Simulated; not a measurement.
# C2H4OSeSi: results and run times by method

C2H4OSeSi has 9 atoms, and is taken here with a charge of +1 and with spin multiplicity 2. A run at the ωB97/def2-TZVPD level (250 basis functions) needed 97 s, on 4 threads of an Arm Neoverse V1. Every run below took under five minutes.

Neighbour distances include: C–Se 1.87 Å, Si–O 1.64 Å, Si–C 1.78 to 1.79 Å, C–C 1.35 Å. Single points, run with an electronic-structure code. Settings: unrestricted. Each one ran with 4 threads of an Arm Neoverse V1.
- CAM-B3LYP (6-31G, 75 functions): 3.4 s; energy −2844.08571 hartree
- ωB97 (def2-TZVPD, 250 functions; density fitting): 97 s; energy −2844.73549 hartree

No ratio is drawn from the two times, since the runs differ in settings.

The ωB97/def2-TZVPD run was launched with `dft run in.yaml --threads 4 --pin off --events-out ev --progress --plain --max-ram 10444MiB`.

Each time is the wall time of a single run on a shared host, where other jobs can slow it. The program was a development build of December 2026, and later builds may differ in speed. Unless noted, its times include a search for a lower state from other starts. Results belong to these settings; their convergence is not shown here.
